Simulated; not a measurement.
# C5H7FO: results and run times by method

C5H7FO (SMILES C=C(C=CF)OC) has 14 atoms, and is taken here as neutral and with spin multiplicity 1. A run at the CCSD(T)/def2-SVP level (133 basis functions) finished in 53 s, on 2 threads of an Arm Neoverse V1.

Neighbour distances: C–F 1.33 Å, C–O 1.35 to 1.40 Å, C–C 1.33 to 1.46 Å, C–H 1.09 to 1.10 Å. Single points, run with an electronic-structure code. Each one ran with 2 threads of an Arm Neoverse V1.

| Method | Basis | Energy (hartree) | Correlation energy (hartree) | Wall time | Notes |
| --- | --- | --- | --- | --- | --- |
| MP2 | def2-TZVPP (315 functions) | −369.09902 | −1.29255 | 16 s | 7 frozen orbitals |
| CCSD(T) | def2-SVP (133 functions) | −368.49694 | −1.12187 | 53 s | 7 frozen orbitals |

No ratio is drawn from the two times, since the runs differ in settings.

Another geometry was used too. Neighbour distances: C–F 1.34 Å, C–O 1.36 to 1.41 Å, C–C 1.33 to 1.46 Å, C–H 1.07 to 1.09 Å. Single point, run with an electronic-structure code. Settings: def2-SVP (133 functions); no search from other starts. r²SCAN-D4 took 3.3 s on 2 threads of an Arm Neoverse V1. Result: energy −369.27615 hartree, HOMO–LUMO gap 4.34 eV.

The CCSD(T)/def2-SVP run was launched with `dft run input.yaml --threads 2 --pin off --max-ram 5220MiB --events-out events.jsonl --progress --plain --runs-dir runs`.

Times are wall-clock times, each measured once on a host shared with other jobs, which makes it rough. The times of the program are those of a development build of December 2026. Unless noted, its times include a search for a lower state from other starts. The results hold for the settings shown, and need not be converged.
